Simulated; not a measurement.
The cost of calculations on In3

In3 has 3 atoms, and is taken here with a charge of −1 and with spin multiplicity 5, which need not be its ground state. A run at the RPA@PBE/def2-TZVPD level (168 basis functions) finished in 7.5 s, on 4 threads of an Arm Neoverse V2, building on an earlier run.

Neighbour distances: In–In 3.13 Å. Single points, computed with an electronic-structure code. Settings: def2-TZVPD (168 functions); unrestricted; no search from other starts; core potential; started from an earlier run. Each run used 4 threads of an Arm Neoverse V2.

Method        Energy (hartree)  Correlation energy (hartree)  Wall time  Notes
BLYP-D4       −570.38359        –                             4.0 s
PBE-D4        −570.51584        –                             3.5 s
r²SCAN-D4     −570.71049        –                             7.5 s
CAM-B3LYP-D4  −570.41536        –                             7.0 s
HSE06-D4      −570.49938        –                             6.5 s
PBE0-D4       −570.50154        –                             6.0 s
MP2           −568.53940        −0.82241                      3.7 s      12 frozen orbitals
RPA@PBE       −568.79189        −1.12130                      7.5 s      12 frozen orbitals

No ratio to PBE-D4 is drawn for the higher levels, because of a start from an earlier run. The highest filled level lies above zero in at least one run, where the extra charge is then held only by the finite basis.

The RPA@PBE run was launched with:
    dft run in.yaml --threads 4 --pin off --events-out ev --progress --plain --max-ram 3916MiB

Each time is the wall time of a single run on a host shared with other jobs, which makes it rough. The times of the program are those of a development build of December 2026. The results hold for the settings shown, and need not be converged.
